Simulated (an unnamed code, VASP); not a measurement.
# What HSE06 cost for Mg5Cd3O8

The system is a periodic cell of composition Mg5Cd3O8. A run at the HSE06+SOC level (128 atoms, 1×1×1 k mesh) took 8.5 min in the unnamed code, on one NVIDIA GB200 GPU and 8 threads of an Arm Neoverse V2.

Cell: 128 atoms, space group P1, edges of 12.508 Å, angles of 60°, 10.81 Å³ per atom. Single point with forces, populations and analysis of states, run with the unnamed code. Settings: plane waves to 420 eV with PAW; a 1×1×1 k mesh; noncollinear spin. HSE06+SOC took 8.5 min on one NVIDIA GB200 GPU and 8 threads of an Arm Neoverse V2. Result: gap 2.95 eV, largest force 0.170 eV/Å.

The cell is the same as above. Single point with forces and stress, computed with VASP 6.6.1. Settings: plane waves to 700 eV with PAW (Cd, Mg, O); a 1×1×1 shifted k mesh; no spin polarisation; symmetry off. PBEsol result: gap 2.42 eV, pressure 0.4 GPa, largest force 0.122 eV/Å.

The HSE06+SOC run was launched with `dft run in.yaml --threads 8 --pin off --max-ram 118750MiB --runs-dir r --events-out ev --progress --plain --backend cuda --devices 0, --max-vram 170GiB`.

Each time is the wall time of a single run on a host shared with other jobs, which makes it rough. Other jobs may have used the GPU too. The unnamed code was a development build of December 2026, and later builds may differ in speed. With spin, its times can include a search for a lower state. Gaps are read on the k mesh, which can miss the band edges. The results hold for the settings shown, and need not be converged.
